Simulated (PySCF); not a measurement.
# LuCl2: results and run times by method

LuCl2 has 3 atoms, and is taken here with a charge of +1 and with spin multiplicity 1. A run at the B3LYP level (117 basis functions) finished in 18 s in PySCF, on 2 threads of an Intel Xeon at 2.5 GHz (Skylake/Cascade Lake), building on an earlier run. Every run below took under a minute.

Neighbour distances: Lu–Cl 2.29 Å. Single points with forces, run with PySCF 2.14.0. Settings: Lu def2-SVP with ECP28, Cl def2-SVP (117 functions); density fitting; started from an earlier run. Hardware for each run: 2 threads of an Intel Xeon at 2.5 GHz (Skylake/Cascade Lake).
- TPSS: 26 s; energy −2156.25282 hartree, HOMO–LUMO gap 3.79 eV
- B3LYP: 18 s; energy −2156.26876 hartree, HOMO–LUMO gap 4.84 eV

No ratio is drawn from the two times, because of a start from an earlier run.

The B3LYP run was launched with `OMP_NUM_THREADS=2 python run.py`.

Times are wall-clock times, each measured once on a host shared with other jobs, which makes it rough. The results hold for the settings shown, and need not be converged.
